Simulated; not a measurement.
# How long does HSE06 take for Ga3AlAs4?

The system is a periodic cell of composition Ga3AlAs4. A run at the HSE06 level (96 atoms, 1×1×1 shifted k mesh) took 2.5 min, on one NVIDIA GB300 GPU and 8 threads of an Arm Neoverse V2. Every run below took under five minutes.

Cell: 96 atoms, space group P1, edges of 11.958, 13.843 and 13.164 Å, angles of 90°, 22.70 Å³ per atom. Single point with forces, populations and analysis of states, computed with an electronic-structure code. Settings: plane waves to 420 eV with PAW; a 1×1×1 shifted k mesh; no spin polarisation; symmetry off. HSE06 took 2.5 min on one NVIDIA GB300 GPU and 8 threads of an Arm Neoverse V2. Result: gap 2.15 eV, largest force 0.074 eV/Å.

Starting cell: 96 atoms, space group P1, edges of 11.978, 13.831 and 13.145 Å, angles of 90°, 22.69 Å³ per atom. Relaxation of the atoms and part of the cell, run with an electronic-structure code. Further output: populations. Settings: plane waves to 420 eV with PAW; a 1×1×1 shifted k mesh; no spin polarisation; symmetry off. PBEsol took 16 s on one NVIDIA GB300 GPU and 8 threads of an Arm Neoverse V2. Result: relaxed volume 22.70 Å³/atom, gap 1.36 eV.

The HSE06 run was launched with `dft run in.yaml --threads 8 --pin off --max-ram 118750MiB --runs-dir r --events-out ev --progress --plain --backend cuda --devices 0,`.

Times are wall-clock times, each measured once on a host shared with other jobs, which makes it rough. Other jobs may have used the GPU too. The program was a development build of December 2026, and later builds may differ in speed. Gaps are read on the k mesh, which can miss the band edges. Results belong to these settings; their convergence is not shown here.
